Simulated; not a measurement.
# Timings for BH3O3: PBE, CCSD(T) and more

BH3O3 has 7 atoms, and is taken here as neutral and with spin multiplicity 1. A run at the CCSD(T)/def2-TZVPP level (166 basis functions) took 37 s, on 2 threads of an Intel Xeon Platinum 8259CL (Cascade Lake). Every run below took under a minute.

Neighbour distances: B–O 1.22 to 1.31 Å, O–H 0.96 to 0.99 Å. No bond of normal length joins BHO2 and H2O, which come within 1.68 Å. Single points, run with an electronic-structure code. Settings: def2-TZVPP (166 functions). Each one ran with 2 threads of an Intel Xeon Platinum 8259CL (Cascade Lake).
- PBE-D4: 1.9 s; energy −252.26809 hartree
- r²SCAN-D4: 3.1 s; energy −252.41396 hartree
- B3LYP-D4: 3.1 s; energy −252.55661 hartree
- PBE0-D4: 2.6 s; energy −252.26575 hartree, HOMO–LUMO gap 8.23 eV
- ωB97M-V: 8.0 s; energy −252.46571 hartree
- CCSD(T) (4 frozen orbitals): 37 s; energy −252.09486 hartree, correlation energy −0.85899 hartree

At the same numerical settings on the same kind of machine, r²SCAN-D4 took about 1.6 times as long as PBE-D4, ωB97M-V about 4.2 times and CCSD(T) about 19 times.

The CCSD(T) run was launched with `dft run in.yaml --threads 2 --pin off --events-out ev --progress --plain --max-ram 4352MiB`.

Each time is the wall time of a single run on a host shared with other jobs, which makes it rough. The program was a development build of December 2026, and later builds may differ in speed. Unless noted, its times include a search for a lower state from other starts. The results hold for the settings shown, and need not be converged.
